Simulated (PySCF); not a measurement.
# What revPBE and PBE0 cost for C7H13BSi

C7H13BSi has 22 atoms, and is taken here as neutral and with spin multiplicity 1. An NMR calculation at the PBE0/pcSseg-1 level (225 basis functions) took 49 s in PySCF, on 1 thread of an Arm Neoverse V2. Every run below took under a minute.

Neighbour distances include: Si–C 1.86 Å, C–C 1.35 to 1.50 Å, B–C 1.57 to 1.60 Å, Si–H 1.46 to 1.47 Å. NMR calculations, run with PySCF 2.14.0 (with in-house routines). Settings: pcSseg-1 (225 functions); density fitting; continuum solvent, dichloromethane. Hardware for each run: 1 thread of an Arm Neoverse V2.

| Method | Mean C shielding (ppm) | Mean H shielding (ppm) | HOMO–LUMO gap (eV) | Wall time |
| --- | --- | --- | --- | --- |
| revPBE | 86.9 | 28.39 | 3.80 | 38 s |
| PBE0 | 88.4 | 28.36 | 5.65 | 49 s |

At the same numerical settings on the same kind of machine, PBE0 took about 1.3 times as long as revPBE.

Each time is the wall time of a single run on a host shared with other jobs, which makes it rough. Results belong to these settings; their convergence is not shown here.
